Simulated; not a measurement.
# VAs: results and run times by method

The system is a crystal of composition VAs. A relaxation of cell and atoms at the r²SCAN level (8 atoms, 6×12×6 k mesh) finished in 3.9 min, on 1 thread of an AMD EPYC 7R13 (Zen 3).

Starting cell: 8 atoms, space group Pnma, edges of 5.843, 3.362 and 6.188 Å, angles of 90°, 15.19 Å³ per atom. Relaxations of cell and atoms, run with an electronic-structure code. Settings: a 6×12×6 k mesh; no spin polarisation.

| Method | Basis | Relaxed volume (Å³/atom) | Gap (eV) | Wall time | Hardware |
| --- | --- | --- | --- | --- | --- |
| PBE | PAW, 420 eV | 15.31 | none | 4.1 min | 1 thread, Arm Neoverse V2 |
| r²SCAN | PAW, 500 eV | 15.15 | none | 3.9 min | 1 thread, AMD EPYC 7R13 (Zen 3) |

No cost ratio is given, since the runs differ in hardware and settings.

The r²SCAN run was launched with `dft run input.yaml --threads 1 --pin off --max-ram 2560MiB --backend cpu --events-out ev --progress --plain --runs-dir out`.

Times are wall-clock times, each measured once on a host shared with other jobs, which makes it rough. The program was a development build of December 2026, and later builds may differ in speed. Results belong to these settings; their convergence is not shown here.
